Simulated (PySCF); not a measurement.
# How long does M06-2X take for C3H3ClS?

C3H3ClS (SMILES CC(Cl)=C=S) has 8 atoms, and is taken here as neutral and with spin multiplicity 1. A run at the M06-2X/ma-def2-TZVP level (205 basis functions) needed 16 s in PySCF, on 1 thread of an Arm Neoverse V1. Every run below took under a minute.

Neighbour distances: C–Cl 1.76 Å, C–S 1.56 Å, C–C 1.30 to 1.49 Å, C–H 1.09 Å. TDDFT calculation with polarisability, computed with PySCF 2.14.0 (with in-house routines). Settings: def2-SVPD (138 functions); density fitting. CAM-B3LYP (6 singlets) took 9.4 s on 1 thread of an Arm Neoverse V1. Result: lowest singlet excitation 1.86 eV, HOMO–LUMO gap 5.94 eV.

The geometry is the same as above. Single point, run with PySCF 2.14.0 (with in-house routines). Settings: ma-def2-TZVP (205 functions); density fitting; continuum solvent, dichloromethane. M06-2X took 16 s on 1 thread of an Arm Neoverse V1. Result: energy −974.45131 hartree, HOMO–LUMO gap 5.59 eV, dipole 2.10 D.

Times are wall-clock times, each measured once on a shared host, where other jobs can slow it. Results belong to these settings; their convergence is not shown here.
